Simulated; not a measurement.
# RbSnBr3: results and run times by method

The system is a periodic cell of composition RbSnBr3. A run at the HSE06 level (5 atoms, 4×4×4 k mesh) needed 3.9 min, on 4 threads of an Arm Neoverse V1. Every run below took under five minutes.

Cell: 5 atoms, edges of 5.777, 5.777 and 5.833 Å, angles of 90.2°, 89.8° and 90°, 38.94 Å³ per atom. Single points with forces, stress and bands on a path, computed with an electronic-structure code. Settings: a 4×4×4 k mesh; no spin polarisation. Each one ran with 4 threads of an Arm Neoverse V1.
- LDA (plane waves to 420 eV with PAW): 5.9 s; gap 0.75 eV, pressure −1.2 GPa, largest force 0.129 eV/Å
- PBE (plane waves to 420 eV with PAW): 9.8 s; gap 0.81 eV, pressure 1.2 GPa, largest force 0.105 eV/Å
- r²SCAN (plane waves to 500 eV with PAW): 14 s; gap 0.98 eV, pressure 0.6 GPa, largest force 0.005 eV/Å
- HSE06 (plane waves to 420 eV with PAW): 3.9 min; gap 1.22 eV, pressure 0.8 GPa, largest force 0.008 eV/Å
- PBE0 (plane waves to 420 eV with PAW): 3.7 min; gap 1.81 eV, pressure 0.8 GPa, largest force 0.020 eV/Å

At the same numerical settings on the same kind of machine, PBE0 took about 38 times as long as LDA. No ratio to LDA is drawn for r²SCAN, since the runs differ in settings. From PBE to HSE06 the gap goes from 0.81 to 1.22 eV.

Starting cell: 5 atoms, edges of 5.815, 5.803 and 5.826 Å, angles of 90.1°, 90.1° and 90°, 39.31 Å³ per atom. Relaxation of cell and atoms, computed with an electronic-structure code. Further output: fields on a grid. Settings: plane waves to 500 eV with PAW; a 4×4×4 k mesh; no spin polarisation. r²SCAN+rVV10 took 3.8 min on 4 threads of an Arm Neoverse V1. Result: relaxed volume 38.94 Å³/atom, gap 0.97 eV.

The HSE06 run was launched with `dft run input.yaml --threads 4 --pin off --max-ram 5529MiB --backend cpu --events-out ev --progress --plain --runs-dir out`.

Each time is the wall time of a single run on a host shared with other jobs, which makes it rough. The program was a development build of December 2026, and later builds may differ in speed. Gaps are read on the k mesh, which can miss the band edges. The results hold for the settings shown, and need not be converged.
